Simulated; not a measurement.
# The cost of calculations on C2HCl2

C2HCl2 (SMILES Cl[C+]=CCl) has 5 atoms, and is taken here with a charge of +1 and with spin multiplicity 1. A run at the CCSD(T)/def2-TZVPP level (160 basis functions) finished in 23 s, on 2 threads of an Arm Neoverse V1. Every run below took under a minute.

Neighbour distances: C–Cl 1.55 to 1.69 Å, C–C 1.29 Å, C–H 1.09 Å. Single points, computed with an electronic-structure code. Settings: def2-TZVPP (160 functions). Each run used 2 threads of an Arm Neoverse V1.
- PBE-D4: 1.7 s; energy −996.38758 hartree
- r²SCAN-D4: 3.3 s; energy −996.74196 hartree
- B3LYP-D4: 2.0 s; energy −996.88197 hartree
- PBE0-D4: 2.1 s; energy −996.45359 hartree, HOMO–LUMO gap 3.56 eV
- ωB97M-V: 6.5 s; energy −996.77348 hartree
- CCSD(T) (12 frozen orbitals): 23 s; energy −995.69641 hartree, correlation energy −0.73272 hartree

On like hardware and at like settings, r²SCAN-D4 took about 1.9 times as long as PBE-D4, ωB97M-V about 3.8 times and CCSD(T) about 13 times.

The CCSD(T) run was launched with `dft run in.yaml --threads 2 --pin off --events-out ev --progress --plain --max-ram 4352MiB`.

Times are wall-clock times, each measured once on a shared host, where other jobs can slow it. The program was a development build of December 2026, and later builds may differ in speed. Unless noted, its times include a search for a lower state from other starts. Results belong to these settings; their convergence is not shown here.
